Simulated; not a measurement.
Sr2NCl: results and run times by method

The system is a crystal of composition Sr2NCl. A run at the G₀W₀@PBE level (4 atoms, 4×4×4 k mesh) finished in 5.3 min, on 2 threads of an Arm Neoverse V1.

Cell: 4 atoms, space group R-3m, edges of 7.384 Å, angles of 30.5°, 23.03 Å³ per atom. Single points, run with an electronic-structure code. Settings: no spin polarisation.

Method      Basis        k mesh  Gap (eV)  Pressure (GPa)  Largest force (eV/Å)  Wall time  Hardware                    Notes
PBE         PAW, 420 eV  8×8×8   1.91      1.0             0.019                 4.2 s      2 threads, Arm Neoverse V1  also forces, stress and bands on a path
r²SCAN      PAW, 500 eV  6×6×6   2.21      0.0             0.002                 5.7 s      2 threads, Arm Neoverse V1  also forces and stress
HSE06       PAW, 420 eV  4×4×4   2.92      −0.1            0.124                 37 s       4 threads, Arm Neoverse V1  also forces, stress and bands on a path
HSE06       PAW, 420 eV  6×6×6   2.92      −0.1            0.118                 2.0 min    4 threads, Arm Neoverse V1  also forces, stress and bands on a path
PBE0        PAW, 420 eV  6×6×6   3.64      −0.1            0.114                 2.9 min    2 threads, Arm Neoverse V2  also forces, stress and bands on a path
G₀W₀@HSE06  PAW, 420 eV  4×4×4   3.44      –               –                     11 min     2 threads, Arm Neoverse V1  346 empty bands; screening to 140 eV; contour deformation
G₀W₀@LDA    PAW, 420 eV  4×4×4   2.96      –               –                     5.5 min    2 threads, Arm Neoverse V1  346 empty bands; screening to 140 eV; contour deformation
G₀W₀@PBE    PAW, 420 eV  4×4×4   2.95      –               –                     5.3 min    2 threads, Arm Neoverse V1  346 empty bands; screening to 140 eV; contour deformation

No ratio to PBE is drawn for the higher levels, since the runs differ in hardware or settings. The 3.44 eV of G₀W₀@HSE06 is a quasiparticle gap; its starting point has 2.92 eV.

Starting cell: 4 atoms, space group R-3m, edges of 7.319 Å, angles of 30.8°, 22.81 Å³ per atom. Relaxations of cell and atoms, run with an electronic-structure code. Settings: no spin polarisation.

Method  Basis        k mesh    Relaxed volume (Å³/atom)  Gap (eV)  Wall time  Hardware
PBEsol  PAW, 420 eV  12×12×12  22.35                     1.78      14 s       2 threads, AMD EPYC 9R45 (Zen 5)
r²SCAN  PAW, 500 eV  10×10×10  23.03                     2.21      64 s       1 thread, Intel Xeon 6975P-C (Granite Rapids)

No cost ratio is given, since the runs differ in hardware and settings.

The G₀W₀@PBE run was launched with:
    dft run input.yaml --threads 2 --pin off --max-ram 3686MiB --backend cpu --events-out ev --progress --plain --runs-dir out

Each time is the wall time of a single run on a host shared with other jobs, which makes it rough. The times of the program are those of a development build of December 2026. Gaps are read on the k mesh, which can miss the band edges. The results hold for the settings shown, and need not be converged.
